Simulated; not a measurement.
# What r²SCAN and CCSD(T) cost for C4H4N4

C4H4N4 (SMILES N#Cn1cc(N)cn1) has 12 atoms, and is taken here as neutral and with spin multiplicity 1. A run at the CCSD(T)/def2-SVP level (132 basis functions) needed 35 s, on 2 threads of an Arm Neoverse V2.

Neighbour distances include: N–N 1.36 Å, C–N 1.17 to 1.40 Å, C–C 1.39 to 1.44 Å, N–H 1.02 Å. Single points, computed with an electronic-structure code. Each run used 2 threads of an Arm Neoverse V2.

| Method | Basis | Energy (hartree) | Correlation energy (hartree) | Wall time | Notes |
| --- | --- | --- | --- | --- | --- |
| MP2 | def2-TZVPP (304 functions) | −373.07966 | −1.42051 | 11 s | 8 frozen orbitals |
| CCSD(T) | def2-SVP (132 functions) | −372.47698 | −1.24161 | 35 s | 8 frozen orbitals |

No ratio is drawn from the two times, since the runs differ in settings.

Another geometry was used too. Neighbour distances include: N–N 1.34 Å, C–N 1.15 to 1.38 Å, C–C 1.37 to 1.42 Å, N–H 1.01 Å. Single point, computed with an electronic-structure code. Settings: def2-SVP (132 functions); no search from other starts. r²SCAN-D4 took 2.6 s on 2 threads of an Arm Neoverse V2. Result: energy −373.28934 hartree, HOMO–LUMO gap 4.00 eV.

The CCSD(T)/def2-SVP run was launched with `dft run input.yaml --threads 2 --pin off --max-ram 5220MiB --events-out events.jsonl --progress --plain --runs-dir runs`.

Each time is the wall time of a single run on a host shared with other jobs, which makes it rough. The program was a development build of December 2026, and later builds may differ in speed. Unless noted, its times include a search for a lower state from other starts. Results belong to these settings; their convergence is not shown here.
